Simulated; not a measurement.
# How long does HSE06 take for Be2TeS?

The system is a crystal of composition Be2TeS. A run at the HSE06 level (4 atoms, 6×6×2 k mesh) finished in 13 s, on 4 threads of an Arm Neoverse V2. Every run below took under a minute.

Cell: 4 atoms, space group P3m1, edges of 3.727, 3.727 and 6.139 Å, angles of 90°, 90° and 120°, 18.46 Å³ per atom. Single points with forces and stress, run with an electronic-structure code. Settings: plane waves to 420 eV with PAW; no spin polarisation. Each run used 4 threads of an Arm Neoverse V2.
- PBEsol (6×6×4 mesh): 1.1 s; gap 1.80 eV, pressure −1.7 GPa, largest force 0.040 eV/Å
- HSE06 (6×6×2 mesh): 13 s; gap 2.66 eV, pressure −0.9 GPa, largest force 0.048 eV/Å

No ratio is drawn from the two times, since the runs differ in settings.

The HSE06 run was launched with `dft run input.yaml --threads 4 --pin off --max-ram 3686MiB --backend cpu --events-out ev --progress --plain --runs-dir out`.

Times are wall-clock times, each measured once on a host shared with other jobs, which makes it rough. The times of the program are those of a development build of December 2026. Gaps are read on the k mesh, which can miss the band edges. Results belong to these settings; their convergence is not shown here.
